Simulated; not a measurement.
# Timings for Cs3Tl2N: PBE and r²SCAN

The system is a crystal of composition Cs3Tl2N. A run at the r²SCAN level (6 atoms, 6×6×6 k mesh) needed 1.9 min, on 1 thread of an Arm Neoverse N1.

Cell: 6 atoms, space group R-3m, edges of 6.984 Å, angles of 68.7°, 47.53 Å³ per atom. Single points with forces and stress, run with an electronic-structure code. Settings: a 6×6×6 k mesh; no spin polarisation.

| Method | Basis | Gap (eV) | Pressure (GPa) | Largest force (eV/Å) | Wall time | Hardware |
| --- | --- | --- | --- | --- | --- | --- |
| PBE | PAW, 420 eV | none | 0.0 | 0.007 | 11 s | 4 threads, Arm Neoverse N1 |
| r²SCAN | PAW, 500 eV | none | −0.7 | 0.242 | 1.9 min | 1 thread, Arm Neoverse N1 |

No ratio is drawn from the two times, since the runs differ in hardware and settings.

The r²SCAN run was launched with `dft run input.yaml --threads 1 --pin off --max-ram 2560MiB --backend cpu --events-out ev --progress --plain --runs-dir out`.

Times are wall-clock times, each measured once on a shared host, where other jobs can slow it. The program was a development build of December 2026, and later builds may differ in speed. The results hold for the settings shown, and need not be converged.
